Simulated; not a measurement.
# What PBE and CCSD(T) cost for CH4SSe

CH4SSe (SMILES C[Se]S) has 7 atoms, and is taken here as neutral and with spin multiplicity 1. A run at the CCSD(T)/def2-TZVPP level (177 basis functions) needed 58 s, on 2 threads of an Arm Neoverse V1.

Neighbour distances: Se–S 2.18 Å, C–Se 1.95 Å, S–H 1.35 Å, C–H 1.09 Å. Single points, computed with an electronic-structure code. Settings: def2-TZVPP (177 functions). Each one ran with 2 threads of an Arm Neoverse V1.
- PBE-D4: 2.0 s; energy −2839.71229 hartree
- r²SCAN-D4: 4.5 s; energy −2840.23146 hartree
- B3LYP-D4: 3.0 s; energy −2840.36144 hartree
- PBE0-D4: 3.1 s; energy −2839.82706 hartree, HOMO–LUMO gap 5.71 eV
- ωB97M-V: 9.5 s; energy −2840.10877 hartree
- CCSD(T) (15 frozen orbitals): 58 s; energy −2838.29778 hartree, correlation energy −0.69242 hartree

At the same numerical settings on the same kind of machine, r²SCAN-D4 took about 2.2 times as long as PBE-D4, ωB97M-V about 4.6 times and CCSD(T) about 28 times.

The CCSD(T) run was launched with `dft run in.yaml --threads 2 --pin off --events-out ev --progress --plain --max-ram 4352MiB`.

Times are wall-clock times, each measured once on a host shared with other jobs, which makes it rough. The program was a development build of December 2026, and later builds may differ in speed. Unless noted, its times include a search for a lower state from other starts. Results belong to these settings; their convergence is not shown here.
